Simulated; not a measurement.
# The cost of calculations on C3H6FIn

C3H6FIn has 11 atoms, and is taken here as neutral and with spin multiplicity 1. A run at the r²SCAN-D4/def2-SVP level (112 basis functions) finished in 6.6 s, on 2 threads of an AMD EPYC (Zen 3). Every run below took under ten seconds.

Neighbour distances: In–F 2.05 Å, In–C 2.40 to 2.72 Å, C–C 1.50 Å, C–H 1.08 to 1.09 Å. Single points, computed with an electronic-structure code. Hardware for each run: 2 threads of an AMD EPYC (Zen 3).
- r²SCAN-D4 (def2-SVP, 112 functions; no search from other starts; core potential): 6.6 s; energy −407.65943 hartree
- HF (STO-3G, 53 functions): 2.2 s; energy −5896.54160 hartree

No cost ratio is given, since the runs differ in settings.

The r²SCAN-D4/def2-SVP run was launched with `dft run input.yaml --threads 2 --pin off --max-ram 4350MiB --events-out events.jsonl --progress --plain --runs-dir runs`.

Times are wall-clock times, each measured once on a shared host, where other jobs can slow it. The program was a development build of December 2026, and later builds may differ in speed. Unless noted, its times include a search for a lower state from other starts. Results belong to these settings; their convergence is not shown here.
